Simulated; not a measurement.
# How long does r²SCAN take for Si2H6O?

Si2H6O has 9 atoms, and is taken here with a charge of +1 and with spin multiplicity 2. A run at the r²SCAN-D4/def2-SVP level (80 basis functions) took 7.9 s, on 1 thread of an Intel Xeon at 2.5 GHz (Skylake/Cascade Lake). Every run below took under ten seconds.

Neighbour distances: Si–Si 2.25 Å, Si–H 1.46 Å, O–H 0.96 Å. No bond of normal length joins H2O and Si2H4, which come within 2.23 Å. Single points, computed with an electronic-structure code. Settings: unrestricted. Each one ran with 1 thread of an Intel Xeon at 2.5 GHz (Skylake/Cascade Lake).

| Method | Basis | Energy (hartree) | Wall time | Notes |
| --- | --- | --- | --- | --- |
| r²SCAN-D4 | def2-SVP (80 functions) | −657.15794 | 7.9 s | no search from other starts |
| HF | STO-3G (29 functions) | −648.30531 | 0.86 s |  |

No cost ratio is given, since the runs differ in settings.

The r²SCAN-D4/def2-SVP run was launched with `dft run input.yaml --threads 1 --pin off --max-ram 2610MiB --events-out events.jsonl --progress --plain --runs-dir runs`.

Times are wall-clock times, each measured once on a shared host, where other jobs can slow it. The times of the program are those of a development build of December 2026. Unless noted, its times include a search for a lower state from other starts. The results hold for the settings shown, and need not be converged.
